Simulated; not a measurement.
# Timings for C6H24Al3N3: PBE and PBE0

C6H24Al3N3 has 36 atoms, and is taken here with a charge of +1 and with spin multiplicity 2. A run at the PBE0-D4/def2-SVP level (300 basis functions) finished in 13 s, on 4 threads of an Intel Xeon 6975P-C (Granite Rapids). Every run below took under a minute.

Neighbour distances: Al–N 1.98 Å, Al–C 1.98 Å, N–H 1.03 Å, C–H 1.11 Å. Single points, computed with an electronic-structure code. Settings: def2-SVP (300 functions); unrestricted; no search from other starts. Each run used 4 threads of an Intel Xeon 6975P-C (Granite Rapids).
- PBE-D4 (started from an earlier run): 7.5 s; energy −1133.16325 hartree
- PBE0-D4: 13 s; energy −1133.28935 hartree

No ratio is drawn from the two times, since the runs differ in settings.

The PBE0-D4 run was launched with `dft run in.yaml --threads 4 --pin off --events-out ev --progress --plain --max-ram 6963MiB`.

Each time is the wall time of a single run on a host shared with other jobs, which makes it rough. The times of the program are those of a development build of December 2026. Results belong to these settings; their convergence is not shown here.
